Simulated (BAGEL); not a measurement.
# How long does B3LYP take for AlSiH3OF?

AlSiH3OF has 7 atoms, and is taken here with a charge of +1 and with spin multiplicity 1. A run at the B3LYP/def2-SVP level (79 basis functions) took 6.6 s in BAGEL, on 1 thread of an Arm Neoverse V2.

Neighbour distances: Al–F 1.65 Å, Si–O 1.63 Å, Al–O 1.68 Å, Si–H 1.49 Å. Single points, computed with BAGEL 1.2.2. Settings: def2-SVP (79 functions); density fitting with qzvpp-jkfit. Each run used 1 thread of an Arm Neoverse V2.

| Method | Energy (hartree) | HOMO–LUMO gap (eV) | Wall time |
| --- | --- | --- | --- |
| HF | −706.41367 | 8.32 | 1.2 s |
| B3LYP | −708.32110 | 2.03 | 6.6 s |
| PBE0 | −707.86083 | 2.49 | 6.9 s |

No ratio to HF is drawn for B3LYP or PBE0, because of a very short run.

The B3LYP run was launched with `BAGEL_NUM_THREADS=1 BAGEL job.json > job.out`.

Times are wall-clock times, each measured once on a shared host, where other jobs can slow it. The results hold for the settings shown, and need not be converged.
